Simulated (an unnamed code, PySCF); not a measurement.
C5H4FNO at 3 levels of theory: results, times and hardware

C5H4FNO (SMILES C=Cc1conc1F) has 12 atoms, and is taken here as neutral and with spin multiplicity 1.

Neighbour distances include: C–F 1.32 Å, N–O 1.35 Å, C–O 1.34 Å, C–N 1.30 Å. Single points, computed with the unnamed code. Hardware for each run: 4 threads of an Arm Neoverse V1.

Method     Basis                     Energy (hartree)  Wall time  Notes
r²SCAN-D4  def2-SVP (132 functions)  −422.13110        1.6 s      no search from other starts
HF         STO-3G (44 functions)     −414.88759        0.18 s

No cost ratio is given, since the runs differ in settings.

Another geometry was used too. Neighbour distances include: N–O 1.35 Å, C–F 1.32 Å, C–O 1.34 Å, C–N 1.30 Å. TDDFT calculation with polarisability and fields on a grid, computed with PySCF 2.14.0 (with in-house routines). Settings: def2-SVPD (198 functions); density fitting; PBE0 (6 singlets and 2 triplets). Result: lowest singlet excitation 5.76 eV, HOMO–LUMO gap 6.15 eV.

The r²SCAN-D4/def2-SVP run was launched with:
    dft run input.yaml --threads 4 --pin off --max-ram 7830MiB --events-out events.jsonl --progress --plain --runs-dir runs

Times are wall-clock times, each measured once on a host shared with other jobs, which makes it rough. The times of the unnamed code are those of a development build of December 2026. Unless noted, its times include a search for a lower state from other starts. Results belong to these settings; their convergence is not shown here.
